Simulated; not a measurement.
# What PBE and CCSD(T) cost for NbB7

NbB7 has 8 atoms, and is taken here as neutral and with spin multiplicity 1. A run at the CCSD(T)/def2-SVP level (129 basis functions) finished in 5.5 s, on one NVIDIA H100 GPU and 2 threads of an AMD EPYC 7R13 (Zen 3), building on an earlier run.

Neighbour distances: Nb–B 2.14 to 2.48 Å, B–B 1.57 to 1.84 Å. Single points, computed with an electronic-structure code. Settings: no search from other starts.

| Method | Basis | Energy (hartree) | Correlation energy (hartree) | HOMO–LUMO gap (eV) | Dipole (D) | Wall time | Hardware | Notes |
| --- | --- | --- | --- | --- | --- | --- | --- | --- |
| PBE-D4 | def2-TZVP (257 functions) | −230.53023 | – | 1.33 | 4.61 | 6.0 s | 2 threads, AMD EPYC 7R13 (Zen 3) | core potential; started from an earlier run; also forces |
| r²SCAN-D4 | def2-TZVP (257 functions) | −230.67687 | – | 1.57 | – | 8.5 s | 2 threads, AMD EPYC 7R13 (Zen 3) | core potential; started from an earlier run |
| HF | STO-3G (62 functions) | −3886.17644 | – | 8.79 | – | 0.80 s | 2 threads, AMD EPYC 7R13 (Zen 3) |  |
| BHLYP-D4 | def2-TZVP (257 functions) | −230.50834 | – | 4.37 | – | 9.5 s | 2 threads, AMD EPYC 7R13 (Zen 3) | core potential; started from an earlier run |
| PBE0-D4 | def2-TZVP (257 functions) | −230.50207 | – | 2.87 | – | 8.0 s | 2 threads, AMD EPYC 7R13 (Zen 3) | core potential; started from an earlier run |
| B2PLYP | def2-TZVP (257 functions) | −230.47499 | – | – | – | 13 s | 2 threads, AMD EPYC 7R13 (Zen 3) | 7 frozen orbitals; core potential; started from an earlier run |
| MP2 | def2-TZVP (257 functions) | −230.01956 | −1.16792 | – | – | 9.0 s | 2 threads, AMD EPYC 7R13 (Zen 3) | 7 frozen orbitals; core potential; started from an earlier run |
| RPA@PBE | def2-TZVP (257 functions) | −230.46093 | −1.68708 | – | – | 11 s | 2 threads, AMD EPYC 7R13 (Zen 3) | 7 frozen orbitals; core potential; started from an earlier run |
| CCSD(T) | def2-SVP (129 functions) | −229.66830 | −1.01382 | – | – | 5.5 s | 1 × NVIDIA H100 + 2 threads, AMD EPYC 7R13 (Zen 3) | 7 frozen orbitals; core potential; started from an earlier run |

No ratio to PBE-D4/def2-TZVP is drawn for the higher levels, since the runs differ in hardware or settings.

The CCSD(T)/def2-SVP run was launched with `dft run in.yaml --threads 2 --pin off --events-out ev --progress --plain --max-ram 31744MiB --backend cuda --devices 0, --max-vram 18GiB`.

Each time is the wall time of a single run on a host shared with other jobs, which makes it rough. Other jobs may have used the GPU too. The times of the program are those of a development build of December 2026. The results hold for the settings shown, and need not be converged.
